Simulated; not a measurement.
# BSiH4O: results and run times by method

BSiH4O has 7 atoms, and is taken here with a charge of −1 and with spin multiplicity 1. A run at the CCSD(T)/def2-TZVPPD level (193 basis functions) finished in 39 s, on 2 threads of an Arm Neoverse V2. Every run below took under a minute.

Neighbour distances: Si–O 1.78 Å, B–O 1.31 Å, Si–H 1.54 to 1.55 Å, B–H 1.22 Å. Single points, computed with an electronic-structure code. Settings: def2-TZVPPD (193 functions). Hardware for each run: 2 threads of an Arm Neoverse V2.
- PBE-D4: 1.9 s; energy −391.80915 hartree
- r²SCAN-D4: 4.0 s; energy −391.99922 hartree
- B3LYP-D4: 3.0 s; energy −392.12901 hartree
- PBE0-D4: 2.6 s; energy −391.84193 hartree, HOMO–LUMO gap 3.78 eV
- ωB97M-V: 9.5 s; energy −392.02078 hartree
- CCSD(T) (7 frozen orbitals): 39 s; energy −391.43844 hartree, correlation energy −0.53494 hartree

With matching settings and hardware, r²SCAN-D4 took about 2.1 times as long as PBE-D4, ωB97M-V about 5.0 times and CCSD(T) about 20 times.

The CCSD(T) run was launched with `dft run in.yaml --threads 2 --pin off --events-out ev --progress --plain --max-ram 4352MiB`.

Each time is the wall time of a single run on a host shared with other jobs, which makes it rough. The program was a development build of December 2026, and later builds may differ in speed. Unless noted, its times include a search for a lower state from other starts. The results hold for the settings shown, and need not be converged.
